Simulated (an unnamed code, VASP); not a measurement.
# K8AgZn8F24: PBEsol and HSE06

The system is a supercell of composition K8AgZn8F24. A run at the HSE06 level (41 atoms, 1×1×1 shifted k mesh) needed 69 s in the unnamed code, on 8 threads of an AMD EPYC 9R45 (Zen 5).

Cell: 41 atoms, edges of 8.105 Å, angles of 90°, 12.98 Å³ per atom. Single point with forces, populations and analysis of states, run with the unnamed code. Settings: plane waves to 420 eV with PAW; a 1×1×1 shifted k mesh; spin-polarised; symmetry off. HSE06 took 69 s on 8 threads of an AMD EPYC 9R45 (Zen 5). Result: gap 1.19 eV, largest force 0.102 eV/Å, net moment 1.00 μB.

Cell: 41 atoms, edges of 8.105 Å, angles of 90°, 12.98 Å³ per atom. Its atoms' positions may differ from those above. Single point with forces, stress and populations, computed with VASP 6.6.1. Settings: plane waves to 520 eV with PAW (Ag, F, K_sv, Zn); a 1×1×1 shifted k mesh; spin-polarised; symmetry off; PBEsol. Result: gap 0.41 eV, pressure 5.7 GPa, largest force 0.142 eV/Å, net moment 0.97 μB.

The HSE06 run was launched with `dft run in.yaml --threads 8 --pin off --max-ram 13300MiB --runs-dir r --events-out ev --progress --plain`.

Each time is the wall time of a single run on a shared host, where other jobs can slow it. The times of the unnamed code are those of a development build of December 2026. With spin, its times can include a search for a lower state. Gaps lie between the cell's highest filled and lowest empty level on the k mesh. The 1×1×1 mesh is coarse, and a denser one would cost more. The results hold for the settings shown, and need not be converged.
